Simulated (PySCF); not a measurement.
# The cost of calculations on C12H11N

C12H11N (SMILES c1ccc(Cc2ccncc2)cc1) has 24 atoms, and is taken here as neutral and with spin multiplicity 1. An NMR calculation at the PBE0/pcSseg-1 level (276 basis functions) finished in 34 s in PySCF, on 2 threads of an Intel Xeon Platinum 8581C (Emerald Rapids).

Neighbour distances: C–N 1.33 Å, C–C 1.39 to 1.51 Å, C–H 1.09 to 1.10 Å. NMR calculations, computed with PySCF 2.14.0 (with in-house routines). Settings: pcSseg-1 (276 functions); density fitting. Hardware for each run: 2 threads of an Intel Xeon Platinum 8581C (Emerald Rapids).

| Method | Mean C shielding (ppm) | Mean H shielding (ppm) | HOMO–LUMO gap (eV) | Wall time | Notes |
| --- | --- | --- | --- | --- | --- |
| KT2 | 60.5 | 24.57 | 4.29 | 39 s |  |
| PBE0 | 51.9 | 24.39 | 6.38 | 34 s | also field gradients |

No cost ratio is given, since the runs differ in settings.

Each time is the wall time of a single run on a host shared with other jobs, which makes it rough. The results hold for the settings shown, and need not be converged.
